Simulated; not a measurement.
# Timings for C4H12N2Si: r²SCAN, CCSD(T) and more

C4H12N2Si (SMILES CCN1CCN[SiH2]1) has 19 atoms, and is taken here as neutral and with spin multiplicity 1. A run at the CCSD(T)/def2-SVP level (162 basis functions) took 59 s, on 4 threads of an Arm Neoverse V1. Every run below took under five minutes.

Neighbour distances include: Si–N 1.74 to 1.75 Å, C–N 1.45 to 1.46 Å, C–C 1.52 to 1.53 Å, Si–H 1.50 Å. Single points, computed with an electronic-structure code. Hardware for each run: 4 threads of an Arm Neoverse V1.

| Method | Basis | Energy (hartree) | Correlation energy (hartree) | Wall time | Notes |
| --- | --- | --- | --- | --- | --- |
| MP2 | def2-TZVPP (396 functions) | −557.66569 | −1.23114 | 15 s | 11 frozen orbitals |
| CCSD(T) | def2-SVP (162 functions) | −557.14229 | −1.11092 | 59 s | 11 frozen orbitals |

No cost ratio is given, since the runs differ in settings.

Another geometry was used too. Neighbour distances include: Si–N 1.72 Å, C–N 1.44 to 1.45 Å, C–C 1.52 to 1.53 Å, Si–H 1.47 Å. Single point, computed with an electronic-structure code. Settings: def2-SVP (162 functions); no search from other starts. r²SCAN-D4 took 2.7 s on 4 threads of an Arm Neoverse V1. Result: energy −558.19101 hartree.

The CCSD(T)/def2-SVP run was launched with `dft run input.yaml --threads 4 --pin off --max-ram 7830MiB --events-out events.jsonl --progress --plain --runs-dir runs`.

Times are wall-clock times, each measured once on a shared host, where other jobs can slow it. The times of the program are those of a development build of December 2026. Unless noted, its times include a search for a lower state from other starts. The results hold for the settings shown, and need not be converged.
